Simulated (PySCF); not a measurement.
# C4H5F3OS: results and run times by method

C4H5F3OS (SMILES CCSC(=O)C(F)(F)F) has 14 atoms, and is taken here as neutral and with spin multiplicity 1. An NMR calculation at the PBE0/pcSseg-2 level (401 basis functions) needed 32 s in PySCF, on 2 threads of an AMD EPYC 9R45 (Zen 5). Every run below took under five minutes.

Neighbour distances include: C–S 1.75 to 1.81 Å, C–F 1.33 Å, C–O 1.20 Å, C–C 1.51 to 1.55 Å. NMR calculations, computed with PySCF 2.14.0 (with in-house routines). Settings: pcSseg-2 (401 functions); density fitting. Hardware for each run: 2 threads of an AMD EPYC 9R45 (Zen 5).
- KT3: 35 s; mean C shielding 93.3 ppm, mean H shielding 29.68 ppm, HOMO–LUMO gap 4.35 eV
- B97-2: 27 s; mean C shielding 92.9 ppm, mean H shielding 29.72 ppm, HOMO–LUMO gap 6.11 eV
- PBE0 (also field gradients and fields on a grid): 32 s; mean C shielding 92.7 ppm, mean H shielding 29.62 ppm, HOMO–LUMO gap 6.41 eV
- ωB97X-D: 37 s; mean C shielding 92.0 ppm, mean H shielding 29.75 ppm, HOMO–LUMO gap 10.06 eV

On like hardware and at like settings, ωB97X-D took about 1.1 times as long as KT3. No ratio to KT3 is drawn for PBE0, since the runs differ in settings.

Neighbour distances include: C–S 1.75 to 1.81 Å, C–F 1.33 Å, C–O 1.20 Å, C–C 1.51 to 1.55 Å. Single point, run with PySCF 2.14.0. Settings: def2-SVP (155 functions). B2PLYP (13 frozen orbitals) took 90 s on 1 thread of an Intel Xeon at 2.7 GHz. Result: energy −927.26307 hartree.

The B2PLYP/def2-SVP run was launched with `OMP_NUM_THREADS=1 python job.py`.

Each time is the wall time of a single run on a shared host, where other jobs can slow it. Results belong to these settings; their convergence is not shown here.
